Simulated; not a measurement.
# C3H3Cl at 2 levels of theory: results, times and hardware

C3H3Cl (SMILES C=C=CCl) has 7 atoms, and is taken here as neutral and with spin multiplicity 3, which need not be its ground state. A run at the ωB97X-V/def2-TZVPD level (184 basis functions) took 1.7 min, on 2 threads of an AMD EPYC 9R14 (Zen 4).

Neighbour distances: C–Cl 1.73 Å, C–C 1.30 Å, C–H 1.08 to 1.09 Å. Single points, run with an electronic-structure code. Settings: unrestricted. Each one ran with 2 threads of an AMD EPYC 9R14 (Zen 4).

| Method | Basis | Energy (hartree) | Dipole (D) | Wall time | Notes |
| --- | --- | --- | --- | --- | --- |
| r²SCAN-D3(BJ) | cc-pVDZ (75 functions) | −576.00409 | – | 9.0 s |  |
| ωB97X-V | def2-TZVPD (184 functions) | −576.03254 | 0.87 | 1.7 min | also forces |

No ratio is drawn from the two times, since the runs differ in settings.

The ωB97X-V/def2-TZVPD run was launched with `dft run in.yaml --threads 2 --pin off --events-out ev --progress --plain --max-ram 4352MiB`.

Each time is the wall time of a single run on a shared host, where other jobs can slow it. The times of the program are those of a development build of December 2026. Unless noted, its times include a search for a lower state from other starts. The results hold for the settings shown, and need not be converged.
